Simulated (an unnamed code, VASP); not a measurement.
# How long does HSE06 take for GeSi31?

The system is a supercell of composition GeSi31 with a charge of −1 per cell. A run at the HSE06 level (32 atoms, 1×1×1 shifted k mesh) needed 35 min in VASP, with 1 MPI rank on an Intel Xeon Platinum 8375C (Ice Lake).

Cell: 32 atoms, edges of 9.474 Å, angles of 109.5°, 20.46 Å³ per atom. Single points with forces, stress and populations, run with VASP 6.6.1. Settings: plane waves to 410 eV with PAW (Ge_d, Si); spin-polarised; total moment held.
- PBE (1×1×1 mesh; also fields on a grid): 2.6 min with 1 MPI rank on an Intel Xeon; largest force 0.293 eV/Å, net moment 1.00 μB
- HSE06 (1×1×1 shifted mesh; PRECFOCK = Fast; also field gradients): 35 min with 1 MPI rank on an Intel Xeon Platinum 8375C (Ice Lake); largest force 0.037 eV/Å, net moment 1.00 μB

No cost ratio is given, since the runs differ in hardware and settings. The time of HSE06 includes a first step with PBE, which took 4.3 min.

The cell is the same as above. Single points with forces, computed with the unnamed code. Settings: a 1×1×1 shifted k mesh; spin-polarised; total moment held. Each run used 8 threads of an Arm Neoverse V2.
- LDA (plane waves to 420 eV with PAW (an earlier set)): gap 0.07 eV, largest force 0.080 eV/Å, net moment 1.00 μB
- r²SCAN (plane waves to 500 eV with PAW (an earlier set)): gap 0.16 eV, largest force 0.068 eV/Å, net moment 1.00 μB

Each step of the HSE06 run was launched with `mpirun -np 1 vasp_std > vasp.out`.

Times are wall-clock times, each measured once on a host shared with other jobs, which makes it rough. Gaps lie between the cell's highest filled and lowest empty level on the k mesh. The 1×1×1 mesh is coarse, and a denser one would cost more. Results belong to these settings; their convergence is not shown here.
